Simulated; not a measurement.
# The cost of calculations on C5H4O4

C5H4O4 (SMILES O=C(O)C1=CCOC1=O) has 13 atoms, and is taken here as neutral and with spin multiplicity 1. A run at the CCSD(T)/def2-SVP level (146 basis functions) needed 59 s, on 4 threads of an Arm Neoverse V1. Every run below took under a minute.

Neighbour distances: C–O 1.19 to 1.41 Å, C–C 1.34 to 1.49 Å, O–H 0.97 Å, C–H 1.09 to 1.11 Å. Single points, run with an electronic-structure code. Each run used 4 threads of an Arm Neoverse V1.

| Method | Basis | Energy (hartree) | Correlation energy (hartree) | Wall time | Notes |
| --- | --- | --- | --- | --- | --- |
| MP2 | def2-TZVPP (335 functions) | −493.02211 | −1.68845 | 11 s | 9 frozen orbitals |
| CCSD(T) | def2-SVP (146 functions) | −492.19074 | −1.43750 | 59 s | 9 frozen orbitals |

No ratio is drawn from the two times, since the runs differ in settings.

Another geometry was used too. Neighbour distances: C–O 1.19 to 1.41 Å, C–C 1.34 to 1.50 Å, O–H 0.97 Å, C–H 1.07 to 1.10 Å. Single point, run with an electronic-structure code. Settings: def2-SVP (146 functions); no search from other starts. r²SCAN-D4 took 2.6 s on 4 threads of an Arm Neoverse V1. Result: energy −493.22252 hartree.

The CCSD(T)/def2-SVP run was launched with `dft run input.yaml --threads 4 --pin off --max-ram 7830MiB --events-out events.jsonl --progress --plain --runs-dir runs`.

Each time is the wall time of a single run on a host shared with other jobs, which makes it rough. The times of the program are those of a development build of December 2026. Unless noted, its times include a search for a lower state from other starts. The results hold for the settings shown, and need not be converged.
